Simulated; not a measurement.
# C2H3ClSi: results and run times by method

C2H3ClSi has 7 atoms, and is taken here as neutral and with spin multiplicity 1. A run at the CCSD(T)/def2-TZVPP level (188 basis functions) took 70 s, on 2 threads of an Arm Neoverse N1.

Neighbour distances: Si–C 1.82 Å, C–C 1.34 Å, Cl–H 1.28 Å, C–H 1.08 Å. No bond of normal length joins C2H2Si and HCl, which come within 3.32 Å. Single points, run with an electronic-structure code. Settings: def2-TZVPP (188 functions). Each one ran with 2 threads of an Arm Neoverse N1.

| Method | Energy (hartree) | Correlation energy (hartree) | HOMO–LUMO gap (eV) | Wall time | Notes |
| --- | --- | --- | --- | --- | --- |
| PBE-D4 | −827.23681 | – | – | 3.1 s |  |
| r²SCAN-D4 | −827.56373 | – | – | 7.0 s |  |
| B3LYP-D4 | −827.71968 | – | – | 4.2 s |  |
| PBE0-D4 | −827.30520 | – | 5.69 | 4.6 s |  |
| ωB97M-V | −827.59938 | – | – | 14 s |  |
| CCSD(T) | −826.56355 | −0.68309 | – | 70 s | 12 frozen orbitals |

With matching settings and hardware, r²SCAN-D4 took about 2.3 times as long as PBE-D4, ωB97M-V about 4.3 times and CCSD(T) about 22 times.

The CCSD(T) run was launched with `dft run in.yaml --threads 2 --pin off --events-out ev --progress --plain --max-ram 4352MiB`.

Times are wall-clock times, each measured once on a shared host, where other jobs can slow it. The program was a development build of December 2026, and later builds may differ in speed. Unless noted, its times include a search for a lower state from other starts. The results hold for the settings shown, and need not be converged.
